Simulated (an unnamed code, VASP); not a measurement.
# What r²SCAN cost for AuSbCl4

The system is a crystal of composition AuSbCl4. A relaxation of cell and atoms at the r²SCAN+rVV10 level (6 atoms, 6×6×4 k mesh) finished in 46 min in VASP, with 1 MPI rank on an Intel Xeon.

Starting cell: 6 atoms, space group P4/mmm, edges of 4.804, 4.804 and 7.512 Å, angles of 90°, 28.90 Å³ per atom. Relaxation of cell and atoms, run with VASP 6.6.1. Settings: plane waves to 550 eV with PAW (Au, Cl, Sb); a 6×6×4 k mesh; no spin polarisation. r²SCAN+rVV10 took 46 min with 1 MPI rank on an Intel Xeon. Result: relaxed volume 29.38 Å³/atom, no gap.

The time of r²SCAN+rVV10 includes a first relaxation with PBE, which took 11 min.

Starting cell: 6 atoms, space group P4/mmm, edges of 4.648, 4.648 and 7.996 Å, angles of 90°, 28.79 Å³ per atom. Relaxation of cell and atoms, run with the unnamed code. Settings: plane waves to 420 eV with PAW; a 4×4×4 k mesh; no spin polarisation; PBEsol. Result: relaxed volume 28.90 Å³/atom, no gap.

Each step of the r²SCAN+rVV10 run was launched with `mpirun -np 1 vasp_std > vasp.out`.

Each time is the wall time of a single run on a shared host, where other jobs can slow it. The results hold for the settings shown, and need not be converged.
